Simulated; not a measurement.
What PBE and RPA@PBE cost for Cd9O8

Cd9O8 has 17 atoms, and is taken here with a charge of +1 and with spin multiplicity 2. A run at the RPA@PBE/def2-SVP level (391 basis functions) needed 17 s, on one NVIDIA H100 GPU and 2 threads of an AMD EPYC 7R13 (Zen 3), building on an earlier run. Every run below took under a minute.

Neighbour distances: Cd–Cd 2.83 to 3.52 Å, Cd–O 2.01 to 2.60 Å, O–O 1.33 to 1.45 Å. Single points, run with an electronic-structure code. Settings: unrestricted; no search from other starts; core potential; started from an earlier run. Each one ran with one NVIDIA H100 GPU and 2 threads of an AMD EPYC 7R13 (Zen 3).

Method     Basis                      Energy (hartree)  Correlation energy (hartree)  Wall time  Notes
PBE-D4     def2-SVP (391 functions)   −2109.97162       –                             18 s
r²SCAN-D4  def2-TZVP (608 functions)  −2111.79549       –                             27 s       density fitting
PBE0-D4    def2-SVP (391 functions)   −2109.75241       –                             22 s
MP2        def2-SVP (391 functions)   −2104.15270       −4.90561                      20 s       8 frozen orbitals
RPA@PBE    def2-SVP (391 functions)   −2105.66171       −6.82587                      17 s       8 frozen orbitals

No ratio to PBE-D4/def2-SVP is drawn for the higher levels, because of different settings or a start from an earlier run. ⟨S²⟩ of the unrestricted determinant reaches 1.26, against 0.75 for a pure spin state.

The RPA@PBE/def2-SVP run was launched with:
    dft run in.yaml --threads 2 --pin off --events-out ev --progress --plain --max-ram 32768MiB --backend cuda --devices 0, --max-vram 18GiB

Each time is the wall time of a single run on a shared host, where other jobs can slow it. Other jobs may have used the GPU too. The times of the program are those of a development build of December 2026. The results hold for the settings shown, and need not be converged.
